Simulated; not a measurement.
# The cost of calculations on CH3AlBr

CH3AlBr (SMILES [CH][AlH2-][Br]) has 6 atoms, and is taken here with a charge of −1 and with spin multiplicity 3, which need not be its ground state. A run at the CCSD(T)/def2-SVPD level (109 basis functions) took 32 s, on 2 threads of an Arm Neoverse V1. Every run below took under a minute.

Neighbour distances: Al–Br 2.44 Å, Al–C 1.95 Å, Al–H 1.62 Å, C–H 1.10 Å. Single points, run with an electronic-structure code. Settings: unrestricted. Hardware for each run: 2 threads of an Arm Neoverse V1.

| Method | Basis | Energy (hartree) | Correlation energy (hartree) | Wall time | Notes |
| --- | --- | --- | --- | --- | --- |
| PBE0 | def2-TZVPD (164 functions) | −2856.05514 | – | 6.6 s | also forces |
| MP2 | def2-TZVPPD (193 functions) | −2854.49104 | −0.48726 | 6.0 s | 15 frozen orbitals |
| CCSD(T) | def2-SVPD (109 functions) | −2854.02630 | −0.46070 | 32 s | 15 frozen orbitals |

No ratio to PBE0/def2-TZVPD is drawn for MP2/def2-TZVPPD or CCSD(T)/def2-SVPD, since the runs differ in settings.

Another geometry was used too. Neighbour distances: Al–Br 2.32 Å, Al–C 1.95 Å, Al–H 1.60 Å, C–H 1.10 Å. Single point, run with an electronic-structure code. Settings: def2-SVPD (109 functions); unrestricted; no search from other starts. r²SCAN-D4 took 3.3 s on 2 threads of an Arm Neoverse V1. Result: energy −2856.02629 hartree.

The CCSD(T)/def2-SVPD run was launched with `dft run input.yaml --threads 2 --pin off --max-ram 4350MiB --events-out events.jsonl --progress --plain --runs-dir runs`.

Each time is the wall time of a single run on a host shared with other jobs, which makes it rough. The times of the program are those of a development build of December 2026. Unless noted, its times include a search for a lower state from other starts. The results hold for the settings shown, and need not be converged.
